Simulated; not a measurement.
# How long does HSE06 take for YAl2N3?

The system is a crystal of composition YAl2N3. A run at the HSE06 level (6 atoms, 6×6×6 k mesh) finished in 1.7 min, on one NVIDIA H100 GPU and 2 threads of an AMD EPYC 7R13 (Zen 3). Every run below took under five minutes.

Cell: 6 atoms, space group I4/mmm, edges of 6.751 Å, angles of 152.5°, 152.5° and 39.2°, 10.89 Å³ per atom. Single points with forces, stress and bands on a path, run with an electronic-structure code. Settings: no spin polarisation.
- PBE (plane waves to 420 eV with PAW; 12×12×12 mesh; also fields on a grid): 6.5 s on 2 threads of an AMD EPYC 7R13 (Zen 3); gap 0.90 eV, pressure 3.4 GPa, largest force 0.159 eV/Å
- r²SCAN (plane waves to 500 eV with PAW; 12×12×12 mesh): 11 s on 2 threads of an AMD EPYC 7R13 (Zen 3); gap 1.35 eV, pressure 0.0 GPa, largest force 0.000 eV/Å
- HSE06 (plane waves to 420 eV with PAW; 6×6×6 mesh): 1.7 min on one NVIDIA H100 GPU and 2 threads of an AMD EPYC 7R13 (Zen 3); gap 1.95 eV, pressure −2.0 GPa, largest force 0.084 eV/Å
- PBE0 (plane waves to 420 eV with PAW; 6×6×6 mesh): 83 s on one NVIDIA H100 GPU and 2 threads of an AMD EPYC 7R13 (Zen 3); gap 2.65 eV, pressure −1.9 GPa, largest force 0.078 eV/Å

No ratio to PBE is drawn for r²SCAN, HSE06 or PBE0, since the runs differ in hardware or settings.

Starting cell: 6 atoms, space group I4/mmm, edges of 6.781 Å, angles of 152.5°, 152.5° and 39.3°, 11.08 Å³ per atom. Relaxation of cell and atoms, run with an electronic-structure code. Further output: fields on a grid. Settings: plane waves to 500 eV with PAW; a 10×10×10 k mesh; no spin polarisation. r²SCAN took 38 s on 2 threads of an AMD EPYC 7R13 (Zen 3). Result: relaxed volume 10.89 Å³/atom, gap 1.35 eV.

The r²SCAN (relaxation) run was launched with `dft run input.yaml --threads 2 --pin off --max-ram 20275MiB --backend cpu --events-out ev --progress --plain --runs-dir out`.

Times are wall-clock times, each measured once on a host shared with other jobs, which makes it rough. Other jobs may have used the GPU too. The program was a development build of December 2026, and later builds may differ in speed. Gaps are read on the k mesh, which can miss the band edges. The results hold for the settings shown, and need not be converged.
